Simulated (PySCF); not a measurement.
# The cost of calculations on C5H10NP

C5H10NP (SMILES CCP1(=NC)C=C1) has 17 atoms, and is taken here as neutral and with spin multiplicity 1. An NMR calculation at the PBE0/pcSseg-1 level (176 basis functions) needed 31 s in PySCF, on 1 thread of an Intel Xeon Platinum 8488C (Sapphire Rapids).

Neighbour distances include: P–N 1.56 Å, C–P 1.82 Å, C–N 1.44 Å, C–C 1.35 to 1.52 Å. NMR calculations with field gradients, computed with PySCF 2.14.0 (with in-house routines). Settings: density fitting. Hardware for each run: 1 thread of an Intel Xeon Platinum 8488C (Sapphire Rapids).

| Method | Basis | Mean C shielding (ppm) | Mean H shielding (ppm) | HOMO–LUMO gap (eV) | Wall time | Notes |
| --- | --- | --- | --- | --- | --- | --- |
| HCTH407 | pcSseg-0 (87 functions) | 98.6 | 29.56 | 2.99 | 14 s | also a triplet excitation |
| revPBE | aug-cc-pVDZ (255 functions) | 110.0 | 28.02 | 3.01 | 71 s | also a triplet excitation |
| PBE0 | pcSseg-1 (176 functions) | 97.0 | 28.03 | 5.26 | 31 s | also fields on a grid |

No ratio to HCTH407/pcSseg-0 is drawn for PBE0/pcSseg-1, since the runs differ in settings.

Times are wall-clock times, each measured once on a shared host, where other jobs can slow it. Results belong to these settings; their convergence is not shown here.
